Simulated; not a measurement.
# C3H2N: results and run times by method

C3H2N (SMILES C#N.[C-]#C) has 6 atoms, and is taken here with a charge of −1 and with spin multiplicity 1. A run at the r²SCAN-D4/def2-SVPD level (96 basis functions) needed 2.9 s, on 1 thread of an Intel Xeon at 2.5 GHz (Skylake/Cascade Lake).

Neighbour distances: C–N 1.15 Å, C–C 1.23 Å, C–H 1.10 to 1.12 Å. No bond of normal length joins CHN and C2H, which come within 1.84 Å. Single points, run with an electronic-structure code. Each one ran with 1 thread of an Intel Xeon at 2.5 GHz (Skylake/Cascade Lake).

| Method | Basis | Energy (hartree) | Wall time | Notes |
| --- | --- | --- | --- | --- |
| r²SCAN-D4 | def2-SVPD (96 functions) | −169.93139 | 2.9 s | no search from other starts |
| HF | STO-3G (22 functions) | −166.77102 | 0.37 s |  |

No cost ratio is given, since the runs differ in settings.

The r²SCAN-D4/def2-SVPD run was launched with `dft run input.yaml --threads 1 --pin off --max-ram 2610MiB --events-out events.jsonl --progress --plain --runs-dir runs`.

Each time is the wall time of a single run on a shared host, where other jobs can slow it. The program was a development build of December 2026, and later builds may differ in speed. Unless noted, its times include a search for a lower state from other starts. The results hold for the settings shown, and need not be converged.
